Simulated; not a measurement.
# C8H10O2RuSi at 7 levels of theory: results, times and hardware

C8H10O2RuSi has 22 atoms, and is taken here as neutral and with spin multiplicity 3, which need not be its ground state. A run at the MP2/def2-SVP level (239 basis functions) needed 18 s, on 4 threads of an Arm Neoverse V2, building on an earlier run. Every run below took under a minute.

Neighbour distances include: Ru–Si 2.42 Å, Ru–C 1.86 to 2.38 Å, C–O 1.15 to 1.16 Å, C–C 1.41 to 1.49 Å. Single points, run with an electronic-structure code. Settings: unrestricted; no search from other starts. Each run used 4 threads of an Arm Neoverse V2.

| Method | Basis | Energy (hartree) | Correlation energy (hartree) | Wall time | Notes |
| --- | --- | --- | --- | --- | --- |
| PBE-D4 | def2-TZVP (447 functions) | −845.30295 | – | 21 s | core potential; started from an earlier run |
| r²SCAN-D4 | def2-TZVP (447 functions) | −845.72474 | – | 44 s | core potential; started from an earlier run |
| HF | STO-3G (96 functions) | −5136.04190 | – | 4.8 s |  |
| BHLYP-D4 | def2-TZVP (447 functions) | −845.53148 | – | 48 s | core potential; started from an earlier run |
| PBE0-D4 | def2-TZVP (447 functions) | −845.28753 | – | 44 s | core potential; started from an earlier run |
| r²SCANh-D4 | def2-TZVP (447 functions) | −845.66698 | – | 52 s | core potential; started from an earlier run |
| MP2 | def2-SVP (239 functions) | −843.05652 | −2.02268 | 18 s | 15 frozen orbitals; core potential; started from an earlier run |

No ratio to PBE-D4/def2-TZVP is drawn for the higher levels, because of different settings or a start from an earlier run.

The MP2/def2-SVP run was launched with `dft run in.yaml --threads 4 --pin off --events-out ev --progress --plain --max-ram 6963MiB`.

Times are wall-clock times, each measured once on a host shared with other jobs, which makes it rough. The program was a development build of December 2026, and later builds may differ in speed. Results belong to these settings; their convergence is not shown here.
